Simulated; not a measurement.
# Ga: results and run times by method

The system is a crystal of composition Ga. A relaxation of cell and atoms at the r²SCAN level (6 atoms, 8×8×8 k mesh) finished in 2.0 min, on 1 thread of an Arm Neoverse V1. Every run below took under five minutes.

Starting cell: 6 atoms, space group I-43d, edges of 5.154 Å, angles of 109.5°, 17.56 Å³ per atom. Relaxations of cell and atoms, run with an electronic-structure code. Settings: an 8×8×8 k mesh; no spin polarisation.
- PBE (plane waves to 420 eV with PAW; also fields on a grid): 19 s on 2 threads of an Intel Xeon Platinum 8581C (Emerald Rapids); relaxed volume 18.95 Å³/atom, no gap
- PBEsol (plane waves to 420 eV with PAW): 48 s on 1 thread of an Arm Neoverse V1; relaxed volume 17.72 Å³/atom, no gap
- r²SCAN (plane waves to 500 eV with PAW): 2.0 min on 1 thread of an Arm Neoverse V1; relaxed volume 17.89 Å³/atom, no gap

No ratio to PBE is drawn for r²SCAN, since the runs differ in hardware and settings.

The r²SCAN run was launched with `dft run input.yaml --threads 1 --pin off --max-ram 2560MiB --backend cpu --events-out ev --progress --plain --runs-dir out`.

Each time is the wall time of a single run on a shared host, where other jobs can slow it. The program was a development build of December 2026, and later builds may differ in speed. The results hold for the settings shown, and need not be converged.
